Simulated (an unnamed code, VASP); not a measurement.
# Ta2Si at 2 levels of theory: results, times and hardware

The system is a crystal of composition Ta2Si. A relaxation of cell and atoms at the r²SCAN level (3 atoms, 6×6×4 k mesh) needed 23 s in the unnamed code, on 1 thread of an Arm Neoverse V1.

Starting cell: 3 atoms, space group P-3m1, edges of 3.286, 3.286 and 5.222 Å, angles of 90°, 90° and 120°, 16.28 Å³ per atom. Relaxation of cell and atoms, computed with the unnamed code. Settings: plane waves to 500 eV with PAW; a 6×6×4 k mesh; no spin polarisation. r²SCAN took 23 s on 1 thread of an Arm Neoverse V1. Result: relaxed volume 17.55 Å³/atom, no gap.

Starting cell: 9 atoms, space group P-3m1, edges of 5.492, 5.698 and 5.698 Å, angles of 120°, 90° and 90°, 17.16 Å³ per atom. Relaxation of cell and atoms, run with VASP 6.6.1. Settings: plane waves to 600 eV with PAW (Si, Ta_pv); an 8×6×6 k mesh; no spin polarisation; PBEsol. Result: relaxed volume 17.19 Å³/atom, no gap.

The r²SCAN run was launched with `dft run input.yaml --threads 1 --pin off --max-ram 2560MiB --backend cpu --events-out ev --progress --plain --runs-dir out`.

Each time is the wall time of a single run on a shared host, where other jobs can slow it. The unnamed code was a development build of December 2026, and later builds may differ in speed. Results belong to these settings; their convergence is not shown here.
